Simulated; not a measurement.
# B2H5O at 6 levels of theory: results, times and hardware

B2H5O has 8 atoms, and is taken here with a charge of +1 and with spin multiplicity 1. A run at the CCSD(T)/def2-TZVPP level (163 basis functions) finished in 15 s, on 2 threads of an Arm Neoverse V2.

Neighbour distances: B–O 1.45 Å, B–B 1.66 Å, O–H 0.97 Å, B–H 1.19 Å. Single points, computed with an electronic-structure code. Settings: def2-TZVPP (163 functions). Hardware for each run: 2 threads of an Arm Neoverse V2.
- PBE-D4: 1.1 s; energy −127.47733 hartree
- r²SCAN-D4: 2.1 s; energy −127.57652 hartree
- B3LYP-D4: 1.4 s; energy −127.67575 hartree
- PBE0-D4: 1.4 s; energy −127.49771 hartree, HOMO–LUMO gap 7.04 eV
- ωB97M-V: 4.5 s; energy −127.59215 hartree
- CCSD(T) (3 frozen orbitals): 15 s; energy −127.38431 hartree, correlation energy −0.47729 hartree

At the same numerical settings on the same kind of machine, r²SCAN-D4 took about 1.9 times as long as PBE-D4, ωB97M-V about 4.1 times and CCSD(T) about 14 times.

The CCSD(T) run was launched with `dft run in.yaml --threads 2 --pin off --events-out ev --progress --plain --max-ram 4352MiB`.

Each time is the wall time of a single run on a shared host, where other jobs can slow it. The program was a development build of December 2026, and later builds may differ in speed. Unless noted, its times include a search for a lower state from other starts. The results hold for the settings shown, and need not be converged.
